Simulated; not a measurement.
# The cost of calculations on C6H9NO

C6H9NO (SMILES CC1COC(C#N)C1) has 17 atoms, and is taken here as neutral and with spin multiplicity 1. A run at the CCSD(T)/def2-SVP level (157 basis functions) needed 63 s, on 4 threads of an Arm Neoverse V1.

Neighbour distances: C–O 1.42 to 1.43 Å, C–N 1.16 Å, C–C 1.48 to 1.54 Å, C–H 1.10 to 1.11 Å. Single points, run with an electronic-structure code. Each run used 4 threads of an Arm Neoverse V1.
- MP2 (def2-TZVPP, 374 functions; 8 frozen orbitals): 16 s; energy −363.29244 hartree, correlation energy −1.41526 hartree
- CCSD(T) (def2-SVP, 157 functions; 8 frozen orbitals): 63 s; energy −362.72701 hartree, correlation energy −1.25947 hartree

No ratio is drawn from the two times, since the runs differ in settings.

Another geometry was used too. Neighbour distances: C–O 1.42 Å, C–N 1.14 Å, C–C 1.46 to 1.54 Å, C–H 1.09 to 1.10 Å. Single point, computed with an electronic-structure code. Settings: def2-SVP (157 functions); no search from other starts. r²SCAN-D4 took 2.6 s on 4 threads of an Arm Neoverse V1. Result: energy −363.51920 hartree.

The CCSD(T)/def2-SVP run was launched with `dft run input.yaml --threads 4 --pin off --max-ram 7830MiB --events-out events.jsonl --progress --plain --runs-dir runs`.

Each time is the wall time of a single run on a host shared with other jobs, which makes it rough. The times of the program are those of a development build of December 2026. Unless noted, its times include a search for a lower state from other starts. Results belong to these settings; their convergence is not shown here.
